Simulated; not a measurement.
# What PBE and CCSD(T) cost for Pb3O2

Pb3O2 has 5 atoms, and is taken here with a charge of +1 and with spin multiplicity 2. A run at the CCSD(T)/def2-SVP level (106 basis functions) took 52 s, on 4 threads of an Arm Neoverse V2, building on an earlier run. Every run below took under a minute.

Neighbour distances: Pb–Pb 3.36 Å, Pb–O 2.09 to 2.26 Å. Single points, run with an electronic-structure code. Settings: unrestricted; no search from other starts; core potential; started from an earlier run. Each one ran with 4 threads of an Arm Neoverse V2.

| Method | Basis | Energy (hartree) | Correlation energy (hartree) | Wall time | Notes |
| --- | --- | --- | --- | --- | --- |
| PBE-D4 | def2-TZVP (212 functions) | −728.98921 | – | 6.0 s |  |
| revPBE-D4 | def2-TZVP (212 functions) | −729.24572 | – | 6.0 s |  |
| r²SCAN-D4 | def2-TZVP (212 functions) | −729.23249 | – | 14 s |  |
| PBE0-D4 | def2-TZVP (212 functions) | −728.86746 | – | 21 s | also forces |
| PBE-QIDH | def2-TZVP (212 functions) | −728.16628 | – | 21 s | 14 frozen orbitals |
| MP2 | def2-TZVP (212 functions) | −726.83472 | −1.64253 | 9.5 s | 14 frozen orbitals |
| RPA@PBE | def2-TZVP (212 functions) | −727.23109 | −2.13979 | 15 s | 14 frozen orbitals |
| CCSD(T) | def2-SVP (106 functions) | −725.64948 | −0.66559 | 52 s | 14 frozen orbitals |

No ratio to PBE-D4/def2-TZVP is drawn for the higher levels, because of different settings or a start from an earlier run.

The CCSD(T)/def2-SVP run was launched with `dft run in.yaml --threads 4 --pin off --events-out ev --progress --plain --max-ram 4787MiB`.

Each time is the wall time of a single run on a shared host, where other jobs can slow it. The times of the program are those of a development build of December 2026. Results belong to these settings; their convergence is not shown here.
